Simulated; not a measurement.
# How long does CCSD(T) take for SiH5SO?

SiH5SO has 8 atoms, and is taken here with a charge of +1 and with spin multiplicity 1. A run at the CCSD(T)/def2-TZVPP level (185 basis functions) took 42 s, on 2 threads of an Arm Neoverse V1.

Neighbour distances: S–O 1.55 Å, Si–O 1.76 Å, S–H 1.36 Å, Si–H 1.47 to 1.48 Å. Single points, run with an electronic-structure code. Settings: def2-TZVPP (185 functions). Each run used 2 threads of an Arm Neoverse V1.

| Method | Energy (hartree) | Correlation energy (hartree) | HOMO–LUMO gap (eV) | Wall time | Notes |
| --- | --- | --- | --- | --- | --- |
| PBE-D4 | −765.26616 | – | – | 2.1 s |  |
| r²SCAN-D4 | −765.57800 | – | – | 4.8 s |  |
| B3LYP-D4 | −765.72252 | – | – | 3.2 s |  |
| PBE0-D4 | −765.32839 | – | 7.28 | 3.2 s |  |
| ωB97M-V | −765.59276 | – | – | 10 s |  |
| CCSD(T) | −764.62234 | −0.59794 | – | 42 s | 11 frozen orbitals |

With matching settings and hardware, r²SCAN-D4 took about 2.3 times as long as PBE-D4, ωB97M-V about 4.8 times and CCSD(T) about 20 times.

The CCSD(T) run was launched with `dft run in.yaml --threads 2 --pin off --events-out ev --progress --plain --max-ram 4352MiB`.

Times are wall-clock times, each measured once on a shared host, where other jobs can slow it. The program was a development build of December 2026, and later builds may differ in speed. Unless noted, its times include a search for a lower state from other starts. The results hold for the settings shown, and need not be converged.
